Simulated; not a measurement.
# What PBE and B3LYP cost for GeH3ClF

GeH3ClF has 6 atoms, and is taken here as neutral and with spin multiplicity 2. A geometry optimisation at the B3LYP-D4/def2-SVP level (79 basis functions) needed 1.7 min, on 2 threads of an Arm Neoverse V1. Every run below took under five minutes.

Neighbour distances at the start: Cl–F 1.59 Å, Ge–H 1.54 Å. No bond of normal length joins GeH3 and ClF, which come within 3.41 Å. Geometry optimisation, computed with an electronic-structure code. Settings: def2-SVP (79 functions); unrestricted. B3LYP-D4 took 1.7 min on 2 threads of an Arm Neoverse V1. Result: energy −2638.35666 hartree, dipole 2.73 D.

Neighbour distances at the start: Cl–F 1.60 Å, Ge–H 1.55 Å. No bond of normal length joins GeH3 and ClF, which come within 3.41 Å. Geometry optimisation, computed with an electronic-structure code. Settings: def2-SVP (79 functions); unrestricted. PBE took 87 s on 2 threads of an Intel Xeon Platinum 8488C (Sapphire Rapids). Result: energy −2637.71125 hartree, dipole 2.86 D.

The B3LYP-D4 run was launched with `dft run input.yaml --threads 2 --pin off --max-ram 3072MiB --backend cpu --events-out ev --progress --plain --runs-dir out`.

Times are wall-clock times, each measured once on a shared host, where other jobs can slow it. The program was a development build of December 2026, and later builds may differ in speed. Unless noted, its times include a search for a lower state from other starts. Results belong to these settings; their convergence is not shown here.
